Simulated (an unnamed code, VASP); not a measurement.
# Ag3As: results and run times by method

The system is a crystal of composition Ag3As. A run at the r²SCAN level (4 atoms, 8×8×8 k mesh) finished in 97 s in VASP, with 1 MPI rank on an Intel Xeon 6975P-C (Granite Rapids).

Starting cell: 4 atoms, space group Pm-3m, edges of 4.354 Å, angles of 90°, 20.63 Å³ per atom. Relaxation of cell and atoms, run with the unnamed code. Settings: plane waves to 420 eV with PAW; a 4×4×4 k mesh; no spin polarisation; PBE. Result: relaxed volume 31.29 Å³/atom, gap 1.24 eV.

Another cell: 4 atoms, space group Pm-3m, edges of 4.370 Å, angles of 90°, 20.87 Å³ per atom. Single point with populations, run with VASP 6.6.1. Settings: plane waves to 520 eV with PAW (Ag, As); an 8×8×8 k mesh; no spin polarisation. r²SCAN took 97 s with 1 MPI rank on an Intel Xeon 6975P-C (Granite Rapids). Result: no gap, pressure −10.4 GPa.

The time of r²SCAN includes a first step with PBE, which took 26 s.

Each step of the r²SCAN run was launched with `mpirun -np 1 vasp_std > vasp.out`.

Times are wall-clock times, each measured once on a host shared with other jobs, which makes it rough. Gaps are read on the k mesh, which can miss the band edges. Results belong to these settings; their convergence is not shown here.
